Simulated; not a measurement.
# How long does CCSD(T) take for Te3?

Te3 has 3 atoms, and is taken here with a charge of −1 and with spin multiplicity 4, which need not be its ground state. A run at the CCSD(T)/def2-SVPD level (105 basis functions) took 96 s, on 4 threads of an Arm Neoverse V2, building on an earlier run.

Neighbour distances: Te–Te 2.76 Å. Single points, computed with an electronic-structure code. Settings: unrestricted; no search from other starts; core potential; started from an earlier run. Hardware for each run: 4 threads of an Arm Neoverse V2.

| Method | Basis | Energy (hartree) | Correlation energy (hartree) | Wall time | Notes |
| --- | --- | --- | --- | --- | --- |
| PBE-D4 | def2-TZVPD (177 functions) | −804.18298 | – | 2.6 s |  |
| revPBE-D4 | def2-TZVPD (177 functions) | −804.33809 | – | 2.6 s |  |
| B97M-V | def2-TZVPD (177 functions) | −804.14712 | – | 10 s |  |
| r²SCAN-D4 | def2-TZVPD (177 functions) | −804.50925 | – | 4.9 s |  |
| BHLYP-D4 | def2-TZVPD (177 functions) | −804.01216 | – | 12 s |  |
| PBE0-D4 | def2-TZVPD (177 functions) | −804.22281 | – | 4.0 s |  |
| ωB97X-V | def2-TZVPD (177 functions) | −804.10684 | – | 2.1 min |  |
| PBE-QIDH | def2-TZVPD (177 functions) | −803.71928 | – | 13 s | 12 frozen orbitals |
| MP2 | def2-TZVPD (177 functions) | −802.45945 | −1.36125 | 3.4 min | 12 frozen orbitals |
| RPA@PBE | def2-TZVPD (177 functions) | −802.78942 | −1.74160 | 8.5 s | 12 frozen orbitals |
| CCSD(T) | def2-SVPD (105 functions) | −801.47040 | −0.39955 | 96 s | 12 frozen orbitals |

No ratio to PBE-D4/def2-TZVPD is drawn for the higher levels, because of different settings or a start from an earlier run.

The CCSD(T)/def2-SVPD run was launched with `dft run in.yaml --threads 4 --pin off --events-out ev --progress --plain --max-ram 3916MiB`.

Each time is the wall time of a single run on a shared host, where other jobs can slow it. The times of the program are those of a development build of December 2026. Results belong to these settings; their convergence is not shown here.
